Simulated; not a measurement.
HfNH3Cl2F at 2 levels of theory: results, times and hardware

HfNH3Cl2F has 8 atoms, and is taken here as neutral and with spin multiplicity 2. A geometry optimisation at the PBE0-D4/def2-SVP level (111 basis functions) needed 24 s, on 4 threads of an Intel Xeon 6975P-C (Granite Rapids). Every run below took under a minute.

Neighbour distances at the start: Hf–Cl 2.35 to 2.36 Å, Hf–F 1.95 Å, Hf–N 2.00 Å, N–H 1.02 Å. No bond of normal length joins HfNH2Cl2F and H, which come within 2.13 Å. Geometry optimisation, computed with an electronic-structure code. Settings: def2-SVP (111 functions); unrestricted; core potential. PBE0-D4 took 24 s on 4 threads of an Intel Xeon 6975P-C (Granite Rapids). Result: energy −1124.13398 hartree, dipole 2.97 D.

Neighbour distances at the start: Hf–Cl 2.36 to 2.48 Å, Hf–F 1.91 Å, Hf–N 2.01 Å, N–H 1.03 Å. No bond of normal length joins HfNH2Cl2F and H, which come within 2.57 Å. Geometry optimisation, computed with an electronic-structure code. Settings: def2-SVP (111 functions); unrestricted; core potential. PBE-D4 took 23 s on 4 threads of an Arm Neoverse V2. Result: energy −1124.09198 hartree, dipole 2.92 D.

The PBE0-D4 run was launched with:
    dft run input.yaml --threads 4 --pin off --max-ram 5120MiB --backend cpu --events-out ev --progress --plain --runs-dir out

Each time is the wall time of a single run on a host shared with other jobs, which makes it rough. The program was a development build of December 2026, and later builds may differ in speed. Unless noted, its times include a search for a lower state from other starts. The results hold for the settings shown, and need not be converged.
